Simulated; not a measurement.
# Ag4Cu: results and run times by method

Ag4Cu has 5 atoms, and is taken here with a charge of +1 and with spin multiplicity 1. A run at the CCSD(T)/def2-SVP level (155 basis functions) finished in 1.7 min, on 4 threads of an Intel Xeon Platinum 8581C (Emerald Rapids), building on an earlier run. Every run below took under five minutes.

Neighbour distances: Ag–Ag 2.64 to 2.76 Å, Ag–Cu 2.45 to 2.53 Å. Single points, run with an electronic-structure code. Settings: no search from other starts. Hardware for each run: 4 threads of an Intel Xeon Platinum 8581C (Emerald Rapids).

| Method | Basis | Energy (hartree) | Correlation energy (hartree) | HOMO–LUMO gap (eV) | Wall time | Notes |
| --- | --- | --- | --- | --- | --- | --- |
| PBE-D4 | def2-TZVP (205 functions) | −2228.20410 | – | 2.27 | 2.6 s | core potential; started from an earlier run; also forces |
| r²SCAN-D4 | def2-TZVP (205 functions) | −2228.56727 | – | 2.51 | 4.2 s | core potential; started from an earlier run |
| HF | STO-3G (126 functions) | −22206.50008 | – | 6.11 | 17 s |  |
| PBE0-D4 | def2-TZVP (205 functions) | −2228.11828 | – | 3.68 | 5.0 s | core potential; started from an earlier run |
| r²SCAN0-D4 | def2-TZVP (205 functions) | −2228.34899 | – | 3.82 | 6.5 s | core potential; started from an earlier run |
| ωB97M-V | def2-TZVP (205 functions) | −2228.01633 | – | 6.97 | 11 s | core potential; started from an earlier run |
| B2PLYP | def2-TZVP (205 functions) | −2227.49467 | – | – | 7.0 s | 9 frozen orbitals; core potential; started from an earlier run |
| MP2 | def2-TZVP (205 functions) | −2225.64714 | −2.35594 | – | 4.3 s | 9 frozen orbitals; core potential; started from an earlier run |
| CCSD(T) | def2-SVP (155 functions) | −2224.58418 | −1.65372 | – | 1.7 min | 9 frozen orbitals; core potential; started from an earlier run |

No ratio to PBE-D4/def2-TZVP is drawn for the higher levels, since the runs differ in settings.

The CCSD(T)/def2-SVP run was launched with `dft run in.yaml --threads 4 --pin off --events-out ev --progress --plain --max-ram 4787MiB`.

Each time is the wall time of a single run on a shared host, where other jobs can slow it. The times of the program are those of a development build of December 2026. Results belong to these settings; their convergence is not shown here.
